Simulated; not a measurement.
# GaAlNH3: results and run times by method

GaAlNH3 (SMILES [AlH2][NH][Ga]) has 6 atoms, and is taken here as neutral and with spin multiplicity 3, which need not be its ground state. A run at the PBE0/def2-TZVPD level (161 basis functions) finished in 5.7 s, on 2 threads of an Intel Xeon 6975P-C (Granite Rapids). Every run below took under ten seconds.

Neighbour distances: Ga–N 1.91 Å, Al–N 1.79 Å, Al–H 1.59 Å, N–H 1.03 Å. Single point, run with an electronic-structure code. Settings: def2-TZVPD (161 functions); unrestricted. PBE0 took 5.7 s on 2 threads of an Intel Xeon 6975P-C (Granite Rapids). Result: energy −2223.36301 hartree.

Another geometry was used too. Neighbour distances: Ga–N 1.96 Å, Al–N 1.79 Å, Al–H 1.55 Å, N–H 1.03 Å. Single point, run with an electronic-structure code. Settings: def2-SVP (79 functions); unrestricted; no search from other starts. r²SCAN-D4 took 1.4 s on 2 threads of an Intel Xeon 6975P-C (Granite Rapids). Result: energy −2223.32117 hartree.

The PBE0/def2-TZVPD run was launched with `dft run input.yaml --threads 2 --pin off --max-ram 4350MiB --events-out events.jsonl --progress --plain --runs-dir runs`.

Times are wall-clock times, each measured once on a shared host, where other jobs can slow it. The times of the program are those of a development build of December 2026. Unless noted, its times include a search for a lower state from other starts. Results belong to these settings; their convergence is not shown here.
